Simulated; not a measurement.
# The cost of calculations on Cu16Ga15AlSe32

The system is a supercell of composition Cu16Ga15AlSe32. A run at the HSE06 level (64 atoms, 1×1×1 shifted k mesh) took 1.7 min, on one NVIDIA H100 GPU and 4 threads of an AMD EPYC 7R13 (Zen 3). Every run below took under five minutes.

Cell: 64 atoms, edges of 11.140, 11.140 and 11.071 Å, angles of 90°, 21.47 Å³ per atom. Single point with forces, populations and analysis of states, run with an electronic-structure code. Settings: plane waves to 420 eV with PAW; a 1×1×1 shifted k mesh; no spin polarisation; symmetry off. HSE06 took 1.7 min on one NVIDIA H100 GPU and 4 threads of an AMD EPYC 7R13 (Zen 3). Result: gap 2.45 eV, largest force 0.469 eV/Å.

Starting cell: 64 atoms, edges of 11.140, 11.140 and 11.071 Å, angles of 90°, 21.47 Å³ per atom. Its atoms' positions may differ from those above. Relaxation of the atoms, computed with an electronic-structure code. Further output: populations. Settings: plane waves to 420 eV with PAW; a 1×1×1 shifted k mesh; no spin polarisation; symmetry off. PBEsol took 13 s on one NVIDIA H100 GPU and 4 threads of an AMD EPYC 7R13 (Zen 3). Result: gap 0.85 eV.

The HSE06 run was launched with `dft run in.yaml --threads 4 --pin off --max-ram 61750MiB --runs-dir r --events-out ev --progress --plain --backend cuda --devices 0, --max-vram 37GiB`.

Each time is the wall time of a single run on a shared host, where other jobs can slow it. Other jobs may have used the GPU too. The times of the program are those of a development build of December 2026. Gaps lie between the cell's highest filled and lowest empty level on the k mesh. Results belong to these settings; their convergence is not shown here.
